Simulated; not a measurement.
The cost of calculations on GeN2H

GeN2H has 4 atoms, and is taken here as neutral and with spin multiplicity 4, which need not be its ground state. A run at the CCSDT(Q)/cc-pVDZ level (60 basis functions) finished in 2.8 min, on 1 thread of an Arm Neoverse N1.

Neighbour distances: Ge–N 1.96 Å, N–N 1.24 Å, N–H 1.03 Å. Single points, run with an electronic-structure code. Each one ran with 1 thread of an Arm Neoverse N1.

Method           Basis                   Energy (hartree)  Correlation energy (hartree)  Wall time  Notes
LDA              cc-pVDZ (60 functions)  −2182.90865       –                             3.4 s      unrestricted
PBE              cc-pVDZ (60 functions)  −2186.53014       –                             7.0 s      unrestricted
r²SCAN           cc-pVDZ (60 functions)  −2186.89640       –                             18 s       unrestricted
HF               cc-pVDZ (60 functions)  −2184.73897       –                             6.5 s      unrestricted
B3LYP            cc-pVDZ (60 functions)  −2187.00645       –                             4.5 s      unrestricted
PBE0             cc-pVDZ (60 functions)  −2186.57617       –                             4.8 s      unrestricted
ωB97M-V          cc-pVDZ (60 functions)  −2186.80824       –                             20 s       unrestricted
B2PLYP           cc-pVDZ (60 functions)  −2186.43738       –                             7.5 s      16 frozen orbitals; unrestricted
MP2              cc-pVDZ (60 functions)  −2185.07080       −0.33184                      12 s       16 frozen orbitals; unrestricted
RPA@PBE          cc-pVDZ (60 functions)  −2185.27725       −0.58915                      12 s       16 frozen orbitals; unrestricted
SC-NEVPT2(11,8)  6-31G (49 functions)    −2184.59104       –                             14 s       frozen core; restricted open-shell
CCSD(T)          cc-pVDZ (60 functions)  −2185.12381       −0.38485                      28 s       16 frozen orbitals; unrestricted
CCSDT(Q)         cc-pVDZ (60 functions)  −2185.12712       −0.38815                      2.8 min    16 frozen orbitals; unrestricted

No ratio to PBE/cc-pVDZ is drawn for the higher levels, because of different settings or searches for a lower state. ⟨S²⟩ of the unrestricted determinant reaches 3.93, against 3.75 for a pure spin state. CCSDT(Q)/cc-pVDZ lies 3.31 millihartree below CCSD(T)/cc-pVDZ.

The CCSDT(Q)/cc-pVDZ run was launched with:
    dft run in.yaml --threads 1 --pin off --events-out ev --progress --plain --max-ram 2393MiB

Each time is the wall time of a single run on a host shared with other jobs, which makes it rough. The program was a development build of December 2026, and later builds may differ in speed. Unless noted, its times include a search for a lower state from other starts. The results hold for the settings shown, and need not be converged.
